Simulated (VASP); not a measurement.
# Li8H3F5: results and run times by method

The system is a periodic cell of composition Li8H3F5. A run at the HSE06 level (64 atoms, 1×1×1 shifted k mesh) finished in 14 min in VASP, on one NVIDIA H100 GPU and 1 MPI rank on an AMD EPYC 7R13 (Zen 3).

Cell: 64 atoms, space group P1, edges of 8.017 Å, angles of 90°, 8.05 Å³ per atom. Single points with forces and stress, computed with VASP 6.6.1. Settings: plane waves to 520 eV with PAW (F, H, Li_sv); a 1×1×1 shifted k mesh; no spin polarisation; symmetry off.
- PBEsol (also fields on a grid): 8.6 min with 1 MPI rank on an Intel Xeon Platinum 8259CL (Cascade Lake); gap 5.66 eV, largest force 0.010 eV/Å
- HSE06 (PRECFOCK = Fast): 14 min on one NVIDIA H100 GPU and 1 MPI rank on an AMD EPYC 7R13 (Zen 3); gap 7.14 eV, largest force 0.012 eV/Å

No ratio is drawn from the two times, since the runs differ in hardware and settings. The gap is 1.48 eV wider with HSE06 than with PBEsol. The time of HSE06 includes a first step with PBE, which took 45 s.

Each step of the HSE06 run was launched with `mpirun -np 1 vasp_std > vasp.out`.

Times are wall-clock times, each measured once on a shared host, where other jobs can slow it. Other jobs may have used the GPU too. Gaps are read on the k mesh, which can miss the band edges. The 1×1×1 mesh is coarse, and a denser one would cost more. Results belong to these settings; their convergence is not shown here.
